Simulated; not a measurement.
# Ga8AsP7: results and run times by method

The system is a periodic cell of composition Ga8AsP7. A run at the HSE06+SOC level (128 atoms, 1×1×1 k mesh) finished in 25 min, on one NVIDIA GB200 GPU and 8 threads of an Arm Neoverse V2.

Cell: 128 atoms, space group P1, edges of 15.458 Å, angles of 60°, 20.41 Å³ per atom. Single point with forces, populations and analysis of states, run with an electronic-structure code. Settings: plane waves to 420 eV with PAW; a 1×1×1 k mesh; noncollinear spin. HSE06+SOC took 25 min on one NVIDIA GB200 GPU and 8 threads of an Arm Neoverse V2. Result: gap 2.12 eV, largest force 0.064 eV/Å.

Starting cell: 128 atoms, space group P1, edges of 15.458 Å, angles of 60°, 20.40 Å³ per atom. Relaxation of the atoms and part of the cell, computed with an electronic-structure code. Further output: populations. Settings: plane waves to 420 eV with PAW; a 1×1×1 shifted k mesh; no spin polarisation. PBEsol took 6.9 s on one NVIDIA GB200 GPU and 8 threads of an Arm Neoverse V2. Result: relaxed volume 20.41 Å³/atom, gap 1.81 eV.

The HSE06+SOC run was launched with `dft run in.yaml --threads 8 --pin off --max-ram 118750MiB --runs-dir r --events-out ev --progress --plain --backend cuda --devices 0, --max-vram 170GiB`.

Times are wall-clock times, each measured once on a host shared with other jobs, which makes it rough. Other jobs may have used the GPU too. The program was a development build of December 2026, and later builds may differ in speed. With spin, its times can include a search for a lower state. Gaps are read on the k mesh, which can miss the band edges. The results hold for the settings shown, and need not be converged.
